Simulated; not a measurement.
# Timings for Al2SiH2OCl: HF and r²SCAN

Al2SiH2OCl has 7 atoms, and is taken here as neutral and with spin multiplicity 2. A run at the r²SCAN-D4/def2-SVP level (96 basis functions) took 3.6 s, on 2 threads of an Intel Xeon Platinum 8259CL (Cascade Lake).

Neighbour distances include: Si–Cl 2.11 Å, Al–Si 2.48 to 2.49 Å, Al–Al 2.91 Å, Al–O 1.70 Å. Single points, run with an electronic-structure code. Settings: unrestricted. Each run used 2 threads of an Intel Xeon Platinum 8259CL (Cascade Lake).
- r²SCAN-D4 (def2-SVP, 96 functions; no search from other starts): 3.6 s; energy −1310.47159 hartree
- HF (STO-3G, 43 functions): 0.60 s; energy −1293.28020 hartree

No ratio is drawn from the two times, since the runs differ in settings.

The r²SCAN-D4/def2-SVP run was launched with `dft run input.yaml --threads 2 --pin off --max-ram 4350MiB --events-out events.jsonl --progress --plain --runs-dir runs`.

Each time is the wall time of a single run on a host shared with other jobs, which makes it rough. The times of the program are those of a development build of December 2026. Unless noted, its times include a search for a lower state from other starts. The results hold for the settings shown, and need not be converged.
